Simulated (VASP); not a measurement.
# How long does PBE0 take for RbMn3N?

The system is a crystal of composition RbMn3N. A run at the PBE0 level (5 atoms, 2×2×2 k mesh) needed 22 min in VASP, with 1 MPI rank on an Intel Xeon Platinum 8488C (Sapphire Rapids).

Cell: 5 atoms, space group Pm-3m, edges of 4.516 Å, angles of 90°, 18.42 Å³ per atom. Single point with populations, computed with VASP 6.6.1. Settings: plane waves to 520 eV with PAW (Mn_pv, N, Rb_sv); a 2×2×2 k mesh; spin-polarised. PBE0 took 22 min with 1 MPI rank on an Intel Xeon Platinum 8488C (Sapphire Rapids). Result: no gap, pressure 3.5 GPa, net moment 13.50 μB.

The time of PBE0 includes a first step with PBE, which took 27 s.

Another cell: 5 atoms, space group Pm-3m, edges of 4.400 Å, angles of 90°, 17.04 Å³ per atom. Single point, run with VASP 6.6.1. Settings: plane waves to 600 eV with PAW (Mn_pv, N, Rb_sv); an 8×8×8 k mesh; no spin polarisation. PBEsol took 84 s with 1 MPI rank on an AMD EPYC (Zen 5). Result: no gap, pressure −23.3 GPa.

Each step of the PBE0 run was launched with `mpirun -np 1 vasp_std > vasp.out`.

Times are wall-clock times, each measured once on a shared host, where other jobs can slow it. The 2×2×2 mesh is coarse, and a denser one would cost more. The results hold for the settings shown, and need not be converged.
